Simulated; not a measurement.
Timings for MgZn47O48: PBE, HSE06 and more

The system is a supercell of composition MgZn47O48. A run at the HSE06 level (96 atoms, 1×1×1 k mesh) needed 15 s, on one NVIDIA H100 GPU and 4 threads of an AMD EPYC 7R13 (Zen 3), building on an earlier run. Every run below took under a minute.

Cell: 96 atoms, edges of 11.362, 11.362 and 10.588 Å, angles of 90°, 90° and 120°, 12.33 Å³ per atom. Single points with forces, computed with an electronic-structure code. Settings: no spin polarisation. Each run used one NVIDIA H100 GPU and 4 threads of an AMD EPYC 7R13 (Zen 3).

Method  Basis                         k mesh         Gap (eV)  Largest force (eV/Å)  Wall time  Notes
PBE     PAW (an earlier set), 420 eV  2×2×2 shifted  1.58      0.026                 12 s       started from an earlier run; also populations and analysis of states
r²SCAN  PAW (an earlier set), 500 eV  1×1×1          1.21      0.109                 2.5 s
HSE06   PAW (an earlier set), 420 eV  1×1×1          2.49      0.063                 15 s       started from an earlier run; also populations and analysis of states

No ratio to PBE is drawn for r²SCAN or HSE06, since the runs differ in settings.

Each time is the wall time of a single run on a host shared with other jobs, which makes it rough. Other jobs may have used the GPU too. The program was a development build of December 2026, and later builds may differ in speed. Gaps lie between the cell's highest filled and lowest empty level on the k mesh. Results belong to these settings; their convergence is not shown here.
